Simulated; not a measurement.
# The cost of calculations on CH5NOSe

CH5NOSe (SMILES NC(O)[SeH]) has 9 atoms, and is taken here as neutral and with spin multiplicity 1. A run at the CCSD(T)/def2-TZVPP level (211 basis functions) finished in 1.7 min, on 4 threads of an Arm Neoverse V2. Every run below took under five minutes.

Neighbour distances include: C–Se 2.06 Å, C–O 1.38 Å, C–N 1.40 Å, Se–H 1.47 Å. Single points, run with an electronic-structure code. Each one ran with 4 threads of an Arm Neoverse V2.

| Method | Basis | Energy (hartree) | Correlation energy (hartree) | HOMO–LUMO gap (eV) | Dipole (D) | Wall time | Notes |
| --- | --- | --- | --- | --- | --- | --- | --- |
| LDA | def2-TZVPP (211 functions) | −2567.92853 | – | 4.14 | – | 0.90 s |  |
| revPBE-D4 | def2-TZVPP (211 functions) | −2572.47765 | – | 4.21 | – | 1.5 s |  |
| B97M-V | def2-TZVPP (211 functions) | −2572.23397 | – | 4.73 | – | 6.5 s |  |
| r²SCAN-D4 | def2-TZVPP (211 functions) | −2572.60674 | – | 4.73 | 1.30 | 3.5 s | also forces |
| BHLYP-D4 | def2-TZVPP (211 functions) | −2572.60059 | – | 8.16 | – | 2.2 s |  |
| HSE06-D4 | def2-TZVPP (211 functions) | −2572.23229 | – | 5.48 | – | 2.2 s |  |
| PBE0-D4 | def2-TZVPP (211 functions) | −2572.23798 | – | 6.26 | – | 2.0 s |  |
| PBE-QIDH | def2-TZVPP (211 functions) | −2571.89073 | – | – | – | 4.1 s | 12 frozen orbitals |
| MP2 | def2-QZVPP (410 functions) | −2571.29991 | −1.25497 | – | – | 16 s | 12 frozen orbitals |
| RPA@PBE | def2-TZVPP (211 functions) | −2571.34442 | −1.40827 | – | – | 4.1 s | 12 frozen orbitals |
| CCSD(T) | def2-TZVPP (211 functions) | −2570.95298 | −0.96355 | – | – | 1.7 min | 12 frozen orbitals |

On like hardware and at like settings, PBE-QIDH/def2-TZVPP took about 2.7 times as long as revPBE-D4/def2-TZVPP, RPA@PBE/def2-TZVPP about 2.7 times and CCSD(T)/def2-TZVPP about 67 times. No ratio to revPBE-D4/def2-TZVPP is drawn for r²SCAN-D4/def2-TZVPP or MP2/def2-QZVPP, since the runs differ in settings.

The CCSD(T)/def2-TZVPP run was launched with `dft run in.yaml --threads 4 --pin off --events-out ev --progress --plain --max-ram 10444MiB`.

Times are wall-clock times, each measured once on a host shared with other jobs, which makes it rough. The times of the program are those of a development build of December 2026. Unless noted, its times include a search for a lower state from other starts. Results belong to these settings; their convergence is not shown here.
